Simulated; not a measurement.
How long does PBE0 take for Al7N7?

Al7N7 has 14 atoms, and is taken here with a charge of +1 and with spin multiplicity 2. A run at the PBE0-D4/def2-TZVP level (476 basis functions) took 24 s, on one NVIDIA H100 GPU and 2 threads of an AMD EPYC 7R13 (Zen 3). Every run below took under a minute.

Neighbour distances: Al–Al 2.48 to 2.77 Å, Al–N 1.73 to 2.00 Å. Single points, run with an electronic-structure code. Settings: def2-TZVP (476 functions); unrestricted; no search from other starts; density fitting. Each one ran with one NVIDIA H100 GPU and 2 threads of an AMD EPYC 7R13 (Zen 3).

Method        Energy (hartree)  Wall time  Notes
PBE-D4        −2079.14881       25 s       started from an earlier run
CAM-B3LYP-D4  −2080.32547       29 s       started from an earlier run
PBE0-D4       −2079.24304       24 s

No ratio to PBE-D4 is drawn for CAM-B3LYP-D4 or PBE0-D4, because of different settings or a start from an earlier run. ⟨S²⟩ of the unrestricted determinant reaches 0.94, against 0.75 for a pure spin state. A busy host probably lengthened the runs of PBE-D4, CAM-B3LYP-D4 and PBE0-D4.

The starting geometry is the same as above. Geometry optimisation, computed with an electronic-structure code. Settings: def2-SVP (224 functions); unrestricted; no search from other starts. r²SCAN-D4 took 48 s on one NVIDIA H100 GPU and 2 threads of an AMD EPYC 7R13 (Zen 3). Result: energy −2079.06903 hartree.

⟨S²⟩ of the unrestricted determinant reaches 1.28, against 0.75 for a pure spin state. A busy host probably lengthened the run of r²SCAN-D4.

The PBE0-D4/def2-TZVP run was launched with:
    dft run in.yaml --threads 2 --pin off --events-out ev --progress --plain --max-ram 32768MiB --backend cuda --devices 0, --max-vram 18GiB

Each time is the wall time of a single run on a shared host, where other jobs can slow it. Other jobs may have used the GPU too. The times of the program are those of a development build of December 2026. Results belong to these settings; their convergence is not shown here.
